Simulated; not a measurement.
# BaCa2MgSi2O8 at 2 levels of theory: results, times and hardware

The system is a crystal of composition BaCa2MgSi2O8. A run at the r²SCAN level (14 atoms, 5×5×4 k mesh) took 28 s, on 1 thread of an Intel Xeon 6975P-C (Granite Rapids). Every run below took under a minute.

Cell: 14 atoms, space group P-3m1, edges of 5.498, 5.498 and 6.856 Å, angles of 90°, 90° and 120°, 12.82 Å³ per atom. Single points with forces, stress, populations and field gradients, run with an electronic-structure code. Settings: a 5×5×4 k mesh; no spin polarisation. Each run used 1 thread of an Intel Xeon 6975P-C (Granite Rapids).
- PBE (plane waves to 420 eV with PAW; also fields on a grid): 13 s; gap 4.72 eV, pressure −0.6 GPa, largest force 0.077 eV/Å
- r²SCAN (plane waves to 500 eV with PAW): 28 s; gap 5.45 eV, pressure −4.8 GPa, largest force 0.403 eV/Å

No cost ratio is given, since the runs differ in settings.

The r²SCAN run was launched with `dft run input.yaml --threads 1 --pin off --max-ram 2560MiB --backend cpu --events-out ev --progress --plain --runs-dir out`.

Times are wall-clock times, each measured once on a host shared with other jobs, which makes it rough. The program was a development build of December 2026, and later builds may differ in speed. Gaps are read on the k mesh, which can miss the band edges. The results hold for the settings shown, and need not be converged.
